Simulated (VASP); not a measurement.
# CeAl at 3 levels of theory: results, times and hardware

The system is a crystal of composition CeAl. A run at the r²SCAN level (2 atoms, 7×7×7 k mesh) needed 4.1 min in VASP, with 1 MPI rank on an AMD EPYC 7R13 (Zen 3).

Cell: 2 atoms, space group Pm-3m, edges of 3.722 Å, angles of 90°, 25.77 Å³ per atom. Single points with populations, computed with VASP 6.6.1. Settings: spin-polarised.
- LDA (plane waves to 400 eV with PAW (Al, Ce); 11×11×11 mesh; also field gradients): 79 s with 1 MPI rank on an Intel Xeon Platinum 8375C (Ice Lake); no gap, pressure −5.5 GPa, net moment 0.74 μB
- PBE (plane waves to 520 eV with PAW (Al, Ce); 9×9×9 mesh): 1.7 min with 1 MPI rank on an AMD EPYC 7R13 (Zen 3); no gap, pressure −1.6 GPa, net moment 0.86 μB
- r²SCAN (plane waves to 800 eV with PAW (Al, Ce); 7×7×7 mesh): 4.1 min with 1 MPI rank on an AMD EPYC 7R13 (Zen 3); no gap, pressure −0.2 GPa, net moment 0.98 μB

No ratio to PBE is drawn for r²SCAN, since the runs differ in settings. The time of r²SCAN includes a first step with PBE, which took 65 s.

Starting cell: 2 atoms, space group Pm-3m, edges of 3.673 Å, angles of 90°, 24.78 Å³ per atom. Relaxation of cell and atoms, computed with VASP 6.6.1. Further output: populations. Settings: plane waves to 800 eV with PAW (Al, Ce); a 7×7×7 k mesh; spin-polarised. r²SCAN took 12 min with 1 MPI rank on an AMD EPYC 7R13 (Zen 3). Result: relaxed volume 25.70 Å³/atom, no gap, net moment 0.98 μB.

The time of r²SCAN includes a first relaxation with PBE, which took 3.7 min.

Each step of the r²SCAN (single point) run was launched with `mpirun -np 1 vasp_std > vasp.out`.

Times are wall-clock times, each measured once on a host shared with other jobs, which makes it rough. Some runs may not have reached the lowest state. The results hold for the settings shown, and need not be converged.
